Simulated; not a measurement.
The cost of calculations on CH2CaSi

CH2CaSi (SMILES [CH2]1[Si][Ca]1) has 5 atoms, and is taken here as neutral and with spin multiplicity 3, which need not be its ground state. A run at the r²SCAN-D4/def2-SVP level (66 basis functions) took 17 s, on 1 thread of an Intel Xeon at 2.5 GHz (Skylake/Cascade Lake). Every run below took under a minute.

Neighbour distances: Ca–Si 2.73 Å, Ca–C 2.60 Å, Si–C 1.83 Å, C–H 1.10 Å. Single points, run with an electronic-structure code. Settings: unrestricted. Each run used 1 thread of an Intel Xeon at 2.5 GHz (Skylake/Cascade Lake).

Method     Basis                    Energy (hartree)  Wall time  Notes
r²SCAN-D4  def2-SVP (66 functions)  −1005.99389       17 s       no search from other starts
HF         STO-3G (29 functions)    −994.01851        11 s

No ratio is drawn from the two times, since the runs differ in settings. ⟨S²⟩ of the unrestricted determinant reaches 2.17, against 2.00 for a pure spin state. A busy host probably lengthened the runs of r²SCAN-D4/def2-SVP and HF/STO-3G.

The r²SCAN-D4/def2-SVP run was launched with:
    dft run input.yaml --threads 1 --pin off --max-ram 2610MiB --events-out events.jsonl --progress --plain --runs-dir runs

Each time is the wall time of a single run on a host shared with other jobs, which makes it rough. The times of the program are those of a development build of December 2026. Unless noted, its times include a search for a lower state from other starts. The results hold for the settings shown, and need not be converged.
